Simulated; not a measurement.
AlGeNH6 at 3 levels of theory: results, times and hardware

AlGeNH6 has 9 atoms, and is taken here as neutral and with spin multiplicity 1. A run at the CCSD(T)/def2-TZVP level (152 basis functions) took 1.7 min, on 1 thread of an AMD EPYC (Zen 3). Every run below took under five minutes.

Neighbour distances include: Al–Ge 2.54 Å, Ge–N 2.34 Å, Al–N 1.84 Å, Ge–H 1.58 Å. Single points, run with an electronic-structure code. Each one ran with 1 thread of an AMD EPYC (Zen 3).

Method     Basis                    Energy (hartree)  HOMO–LUMO gap (eV)  Wall time  Notes
r²SCAN-D4  def2-SVP (94 functions)  −2377.34866       4.19                6.3 s      no search from other starts
HF         STO-3G (38 functions)    −2347.99284       –                   0.82 s

No cost ratio is given, since the runs differ in settings.

Another geometry was used too. Neighbour distances include: Al–Ge 2.51 Å, Ge–N 2.12 Å, Al–N 1.95 Å, Ge–H 1.57 Å. Single point, computed with an electronic-structure code. Settings: def2-TZVP (152 functions). CCSD(T) (15 frozen orbitals) took 1.7 min on 1 thread of an AMD EPYC (Zen 3). Result: energy −2375.87408 hartree, correlation energy −0.60640 hartree.

The CCSD(T)/def2-TZVP run was launched with:
    dft run input.yaml --threads 1 --pin off --max-ram 2610MiB --events-out events.jsonl --progress --plain --runs-dir runs

Each time is the wall time of a single run on a host shared with other jobs, which makes it rough. The times of the program are those of a development build of December 2026. Unless noted, its times include a search for a lower state from other starts. Results belong to these settings; their convergence is not shown here.
